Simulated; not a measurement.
Li5H4 at 12 levels of theory: results, times and hardware

Li5H4 has 9 atoms, and is taken here with a charge of +1 and with spin multiplicity 1. A run at the CCSD(T)/def2-TZVPP level (151 basis functions) took 12 s, on 4 threads of an Arm Neoverse V1, building on an earlier run. Every run below took under a minute.

Neighbour distances: Li–Li 2.48 Å, Li–H 1.75 to 1.89 Å. Single points, run with an electronic-structure code. Settings: no search from other starts. Hardware for each run: 4 threads of an Arm Neoverse V1.

Method     Basis                       Energy (hartree)  Correlation energy (hartree)  HOMO–LUMO gap (eV)  Wall time  Notes
LDA        def2-TZVP (94 functions)    −39.14583         –                             4.01                0.51 s     started from an earlier run
PBE-D4     def2-TZVP (94 functions)    −39.76331         –                             4.18                0.60 s     started from an earlier run
B97M-V     def2-TZVP (94 functions)    −40.06290         –                             4.74                3.1 s      started from an earlier run
r²SCAN-D4  def2-TZVP (94 functions)    −39.86767         –                             4.92                1.3 s      started from an earlier run
HF         6-31G (53 functions)        −39.46468         –                             10.62               0.21 s
B3LYP-D4   6-31G (53 functions)        −39.93149         –                             5.60                0.71 s
BHLYP-D4   def2-TZVP (94 functions)    −39.90032         –                             7.59                0.75 s     started from an earlier run
ωB97M-V    def2-TZVP (94 functions)    −39.84073         –                             9.20                3.0 s      started from an earlier run
PBE-QIDH   def2-TZVP (94 functions)    −39.80474         –                             –                   0.96 s     no frozen orbitals; started from an earlier run
MP2        def2-TZVP (94 functions)    −39.73437         −0.24533                      –                   0.30 s     no frozen orbitals; started from an earlier run
RPA@PBE    def2-TZVP (94 functions)    −40.02066         −0.54739                      –                   1.3 s      no frozen orbitals; started from an earlier run
CCSD(T)    def2-TZVPP (151 functions)  −39.82053         −0.32778                      –                   12 s       no frozen orbitals; started from an earlier run

No ratio to PBE-D4/def2-TZVP is drawn for the higher levels, because of different settings or a start from an earlier run.

The CCSD(T)/def2-TZVPP run was launched with:
    dft run in.yaml --threads 4 --pin off --events-out ev --progress --plain --max-ram 3916MiB

Times are wall-clock times, each measured once on a shared host, where other jobs can slow it. The program was a development build of December 2026, and later builds may differ in speed. The results hold for the settings shown, and need not be converged.
